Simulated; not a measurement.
# The cost of calculations on C18H24

C18H24 has 42 atoms, and is taken here as neutral and with spin multiplicity 3, which need not be its ground state. A run at the PBE0-D4/def2-TZVP level (702 basis functions) took 36 s, on one NVIDIA H100 GPU and 2 threads of an AMD EPYC 7R13 (Zen 3). Every run below took under a minute.

Neighbour distances: C–C 1.53 to 1.57 Å, C–H 1.10 to 1.11 Å. Single points, run with an electronic-structure code. Settings: def2-TZVP (702 functions); unrestricted; no search from other starts; density fitting. Hardware for each run: one NVIDIA H100 GPU and 2 threads of an AMD EPYC 7R13 (Zen 3).

| Method | Energy (hartree) | Wall time | Notes |
| --- | --- | --- | --- |
| PBE-D4 | −699.54952 | 27 s | started from an earlier run |
| PBE0-D4 | −699.63587 | 36 s |  |

No cost ratio is given, since the runs differ in settings.

The PBE0-D4 run was launched with `dft run in.yaml --threads 2 --pin off --events-out ev --progress --plain --max-ram 22528MiB --backend cuda --devices 0, --max-vram 18GiB`.

Each time is the wall time of a single run on a shared host, where other jobs can slow it. Other jobs may have used the GPU too. The program was a development build of December 2026, and later builds may differ in speed. The results hold for the settings shown, and need not be converged.
